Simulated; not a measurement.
# Timings for C3HF4: PBE, CCSD(T) and more

C3HF4 has 8 atoms, and is taken here as neutral and with spin multiplicity 2. A run at the CCSD(T)/def2-SVP level (103 basis functions) finished in 2.4 min, on 1 thread of an Arm Neoverse V1. Every run below took under five minutes.

Neighbour distances: C–F 1.32 to 1.34 Å, C–C 1.31 to 1.47 Å, C–H 1.10 Å. Single points, computed with an electronic-structure code. Settings: def2-SVP (103 functions); unrestricted. Each run used 1 thread of an Arm Neoverse V1.

| Method | Energy (hartree) | Correlation energy (hartree) | Wall time | Notes |
| --- | --- | --- | --- | --- |
| PBE | −513.27903 | – | 4.8 s |  |
| SVWN5 | −510.23909 | – | 2.6 s |  |
| r²SCAN | −513.55883 | – | 12 s |  |
| HF | −511.44531 | – | 1.9 s |  |
| B3LYP | −513.78336 | – | 6.3 s |  |
| PBE0-D4 | −513.28501 | – | 6.9 s |  |
| ωB97M-V | −513.64906 | – | 26 s |  |
| B2PLYP | −513.37041 | – | 8.4 s | 7 frozen orbitals |
| MP2 | −512.51440 | −1.06909 | 2.6 s | 7 frozen orbitals |
| CCSD(T) | −512.58011 | −1.13480 | 2.4 min | 7 frozen orbitals |

No ratio to PBE is drawn for the higher levels, because of different settings or searches for a lower state. ⟨S²⟩ of the unrestricted determinant reaches 0.96, against 0.75 for a pure spin state. MP2 gives 94 % of the correlation energy of CCSD(T).

The CCSD(T) run was launched with `dft run run.yaml --threads 1 --pin off --max-ram 3480MiB --events-out events.jsonl --progress --plain --runs-dir runs`.

Each time is the wall time of a single run on a shared host, where other jobs can slow it. The program was a development build of December 2026, and later builds may differ in speed. Unless noted, its times include a search for a lower state from other starts. Results belong to these settings; their convergence is not shown here.
